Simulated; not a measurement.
The cost of calculations on C2H8NO2Sc

C2H8NO2Sc has 14 atoms, and is taken here as neutral and with spin multiplicity 3, which need not be its ground state. A run at the CCSD(T)/def2-SVP level (141 basis functions) needed 6.6 min, on 2 threads of an Arm Neoverse V2.

Neighbour distances include: Sc–O 1.86 to 1.88 Å, Sc–N 2.35 Å, C–N 1.40 to 1.47 Å, O–H 0.96 Å. Single points, run with an electronic-structure code. Settings: unrestricted. Each run used 2 threads of an Arm Neoverse V2.

Method   Basis                       Energy (hartree)  Correlation energy (hartree)  Wall time  Notes
MP2      def2-TZVPP (331 functions)  −1045.85332       −1.32293                      56 s       10 frozen orbitals
CCSD(T)  def2-SVP (141 functions)    −1045.20692       −1.11896                      6.6 min    10 frozen orbitals

No ratio is drawn from the two times, since the runs differ in settings.

The CCSD(T)/def2-SVP run was launched with:
    dft run input.yaml --threads 2 --pin off --max-ram 6090MiB --events-out events.jsonl --progress --plain --runs-dir runs

Times are wall-clock times, each measured once on a shared host, where other jobs can slow it. The times of the program are those of a development build of December 2026. Unless noted, its times include a search for a lower state from other starts. The results hold for the settings shown, and need not be converged.
